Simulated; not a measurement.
How long does CCSD(T) take for C3H6S2?

C3H6S2 has 11 atoms, and is taken here with a charge of +1 and with spin multiplicity 2. A run at the CCSD(T)/def2-SVP level (108 basis functions) took 4.4 min, on 1 thread of an Arm Neoverse V1. Every run below took under five minutes.

Neighbour distances: C–S 1.80 to 1.82 Å, C–C 1.51 Å, C–H 1.09 Å. Single points, computed with an electronic-structure code. Settings: def2-SVP (108 functions); unrestricted. Each one ran with 1 thread of an Arm Neoverse V1.

Method     Energy (hartree)  Correlation energy (hartree)  Wall time  Notes
PBE        −913.16523        –                             31 s
revPBE     −913.48867        –                             31 s
r²SCAN     −913.53628        –                             88 s
HF         −911.51831        –                             16 s
B3LYP      −913.68945        –                             47 s
CAM-B3LYP  −913.59258        –                             54 s
PBE0       −913.23968        –                             34 s
B2PLYP     −913.22834        –                             38 s       13 frozen orbitals
MP2        −912.17064        −0.65233                      17 s       13 frozen orbitals
CCSD(T)    −912.25682        −0.73852                      4.4 min    13 frozen orbitals

No ratio to PBE is drawn for the higher levels, because of different settings or searches for a lower state. MP2 gives 88 % of the correlation energy of CCSD(T).

The CCSD(T) run was launched with:
    dft run input.yaml --threads 1 --pin off --max-ram 3480MiB --events-out events.jsonl --progress --plain --runs-dir runs

Times are wall-clock times, each measured once on a host shared with other jobs, which makes it rough. The times of the program are those of a development build of December 2026. Unless noted, its times include a search for a lower state from other starts. Results belong to these settings; their convergence is not shown here.
